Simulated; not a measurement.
# The cost of calculations on SnGe53

The system is a supercell of composition SnGe53. A run at the r²SCAN level (54 atoms, 3×3×3 k mesh) finished in 2.2 min, on 12 threads of an Intel Xeon at 2.7 GHz. Every run below took under ten minutes.

Cell: 54 atoms, edges of 12.035 Å, angles of 60°, 22.83 Å³ per atom. Single point with analysis of states, computed with an electronic-structure code. Settings: plane waves to 500 eV with PAW; a 3×3×3 k mesh; no spin polarisation. r²SCAN took 2.2 min on 12 threads of an Intel Xeon at 2.7 GHz. Result: gap 0.34 eV.

Another structure of this composition, at the start: 54 atoms, edges of 12.001 Å, angles of 60°, 22.63 Å³ per atom. Relaxation of the atoms, run with an electronic-structure code. Further output: populations and field gradients. Settings: plane waves to 420 eV with PAW; a 3×3×3 k mesh; no spin polarisation. PBE took 7.4 min on 4 threads of an Arm Neoverse V1. Result: gap 0.02 eV.

The r²SCAN run was launched with `dft run input.yaml --threads 12 --pin off --max-ram 30720MiB --backend cpu --events-out ev --progress --plain --runs-dir out`.

Times are wall-clock times, each measured once on a host shared with other jobs, which makes it rough. The program was a development build of December 2026, and later builds may differ in speed. Gaps lie between the cell's highest filled and lowest empty level on the k mesh. The results hold for the settings shown, and need not be converged.
